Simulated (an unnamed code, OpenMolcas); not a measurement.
# What CCSD(T) cost for C6H12

C6H12 has 18 atoms, and is taken here with a charge of −1 and with spin multiplicity 2. A run at the CCSD(T)/6-31G* level (114 basis functions) needed 3.8 min in the unnamed code, on 1 thread of an Arm Neoverse V2.

Neighbour distances: C–C 1.33 to 1.53 Å, C–H 1.09 to 1.10 Å. Single point, run with the unnamed code. Settings: 6-31G* (114 functions); unrestricted. CCSD(T) (6 frozen orbitals) took 3.8 min on 1 thread of an Arm Neoverse V2. Result: energy −234.91072 hartree, correlation energy −0.88279 hartree.

Another geometry was used too. Neighbour distances: C–C 1.32 to 1.53 Å, C–H 1.08 to 1.09 Å. Single point, computed with OpenMolcas 26.06. Settings: ANO-XS-VDZP (144 functions); unrestricted; DKH2; revTPSS. Result: energy −235.81192 hartree.

The highest filled level lies above zero in at least one run, where the extra charge is then held only by the finite basis.

The CCSD(T)/6-31G* run was launched with `dft run molecule.yaml --threads 1 --pin off --max-ram 3480MiB --events-out events.jsonl --progress --plain --runs-dir runs`.

Each time is the wall time of a single run on a host shared with other jobs, which makes it rough. The times of the unnamed code are those of a development build of December 2026. Unless noted, its times include a search for a lower state from other starts. The results hold for the settings shown, and need not be converged.
